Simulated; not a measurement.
Timings for C14H30FeN4: PBE, PBE0 and more

C14H30FeN4 has 49 atoms, and is taken here as neutral and with spin multiplicity 5, which need not be its ground state. A run at the PBE0-D4/def2-TZVP level (783 basis functions) finished in 28 s, on one NVIDIA H100 GPU and 2 threads of an AMD EPYC 7R13 (Zen 3), building on an earlier run.

Neighbour distances include: Fe–N 2.04 Å, Fe–C 2.41 Å, C–N 1.32 to 1.46 Å, C–C 1.53 Å. Single points, run with an electronic-structure code. Settings: def2-TZVP (783 functions); unrestricted; no search from other starts; density fitting; started from an earlier run. Hardware for each run: one NVIDIA H100 GPU and 2 threads of an AMD EPYC 7R13 (Zen 3).

Method     Energy (hartree)  Dipole (D)  Wall time  Notes
PBE-D4     −2033.42125       0.17        24 s       also forces
r²SCAN-D4  −2034.17396       –           25 s
PBE0-D4    −2033.52328       –           28 s

No ratio to PBE-D4 is drawn for r²SCAN-D4 or PBE0-D4, since the runs differ in settings. A busy host probably lengthened the runs of PBE-D4, r²SCAN-D4 and PBE0-D4.

The PBE0-D4 run was launched with:
    dft run in.yaml --threads 2 --pin off --events-out ev --progress --plain --max-ram 32768MiB --backend cuda --devices 0, --max-vram 18GiB

Each time is the wall time of a single run on a host shared with other jobs, which makes it rough. Other jobs may have used the GPU too. The program was a development build of December 2026, and later builds may differ in speed. Results belong to these settings; their convergence is not shown here.
